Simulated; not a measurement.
# The cost of calculations on YO2

YO2 (SMILES [O][Y]=[O]) has 3 atoms, and is taken here as neutral and with spin multiplicity 2. A run at the PBE0-D4/def2-SVP level (59 basis functions) needed 4.1 s, on 2 threads of an Intel Xeon at 2.5 GHz (Skylake/Cascade Lake).

Neighbour distances: Y–O 1.89 Å. Single points, run with an electronic-structure code. Settings: unrestricted; core potential. Each run used 2 threads of an Intel Xeon at 2.5 GHz (Skylake/Cascade Lake).

| Method | Basis | Energy (hartree) | Wall time | Notes |
| --- | --- | --- | --- | --- |
| LDA | def2-TZVPP | −187.66324 | 6.1 s |  |
| PBE-D4 | def2-TZVPP | −188.69699 | 13 s |  |
| r²SCAN-D4 | def2-TZVPP | −188.77852 | 32 s |  |
| B3LYP-D4 | def2-TZVPP | −188.84251 | 7.3 s |  |
| PBE0-D4 | def2-SVP (59 functions) | −188.45616 | 4.1 s |  |
| ωB97M-V | def2-TZVPP | −188.69635 | 41 s |  |
| B2PLYP | def2-TZVPP | −188.65423 | 23 s | 2 frozen orbitals |

No ratio to PBE-D4/def2-TZVPP is drawn for the higher levels, because of different settings or searches for a lower state.

The PBE0-D4/def2-SVP run was launched with `dft run input.yaml --threads 2 --pin off --max-ram 5120MiB --backend cpu --events-out ev --progress --plain --runs-dir out`.

Times are wall-clock times, each measured once on a host shared with other jobs, which makes it rough. The program was a development build of December 2026, and later builds may differ in speed. Unless noted, its times include a search for a lower state from other starts. The results hold for the settings shown, and need not be converged.
